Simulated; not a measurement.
# C8H20BNO at 3 levels of theory: results, times and hardware

C8H20BNO has 31 atoms, and is taken here with a charge of +1 and with spin multiplicity 2. A run at the PBE0-D4/def2-TZVP level (461 basis functions) needed 49 s, on 4 threads of an Arm Neoverse V2. Every run below took under a minute.

Neighbour distances include: C–O 1.41 Å, B–O 1.47 Å, C–N 1.48 to 1.49 Å, B–N 1.76 Å. Single points, computed with an electronic-structure code. Settings: def2-TZVP (461 functions); unrestricted; no search from other starts. Hardware for each run: 4 threads of an Arm Neoverse V2.

| Method | Energy (hartree) | Wall time | Notes |
| --- | --- | --- | --- |
| PBE-D4 | −471.04638 | 22 s | started from an earlier run |
| BHLYP-D4 | −471.37875 | 52 s | started from an earlier run |
| PBE0-D4 | −471.10226 | 49 s |  |

No ratio to PBE-D4 is drawn for BHLYP-D4 or PBE0-D4, because of different settings or a start from an earlier run.

The PBE0-D4 run was launched with `dft run in.yaml --threads 4 --pin off --events-out ev --progress --plain --max-ram 6963MiB`.

Each time is the wall time of a single run on a shared host, where other jobs can slow it. The times of the program are those of a development build of December 2026. The results hold for the settings shown, and need not be converged.
